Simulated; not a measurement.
# The cost of calculations on C4H4N2OS2

C4H4N2OS2 (SMILES OCC(=S)c1ncns1) has 13 atoms, and is taken here as neutral and with spin multiplicity 1. A run at the CCSD(T)/def2-SVP level (154 basis functions) took 48 s, on 4 threads of an Arm Neoverse V1.

Neighbour distances include: N–S 1.66 Å, C–S 1.64 to 1.74 Å, C–O 1.38 Å, C–N 1.32 to 1.35 Å. Single points, run with an electronic-structure code. Each one ran with 4 threads of an Arm Neoverse V1.

| Method | Basis | Energy (hartree) | Correlation energy (hartree) | HOMO–LUMO gap (eV) | Dipole (D) | Wall time | Notes |
| --- | --- | --- | --- | --- | --- | --- | --- |
| PBE0 | def2-SVPD (229 functions) | −1134.78968 | – | 3.92 | 1.26 | 8.4 s | also forces |
| MP2 | def2-TZVPP (357 functions) | −1134.34578 | −1.62110 | – | – | 16 s | 17 frozen orbitals |
| CCSD(T) | def2-SVP (154 functions) | −1133.44473 | −1.39603 | – | – | 48 s | 17 frozen orbitals |

No ratio to PBE0/def2-SVPD is drawn for MP2/def2-TZVPP or CCSD(T)/def2-SVP, since the runs differ in settings.

Another geometry was used too. Neighbour distances include: N–S 1.61 Å, C–S 1.64 to 1.75 Å, C–O 1.39 Å, C–N 1.31 to 1.33 Å. Single point, run with an electronic-structure code. Settings: def2-SVP (154 functions); no search from other starts. r²SCAN-D4 took 2.5 s on 4 threads of an Arm Neoverse V1. Result: energy −1135.17602 hartree.

The CCSD(T)/def2-SVP run was launched with `dft run input.yaml --threads 4 --pin off --max-ram 7830MiB --events-out events.jsonl --progress --plain --runs-dir runs`.

Each time is the wall time of a single run on a shared host, where other jobs can slow it. The program was a development build of December 2026, and later builds may differ in speed. Unless noted, its times include a search for a lower state from other starts. The results hold for the settings shown, and need not be converged.
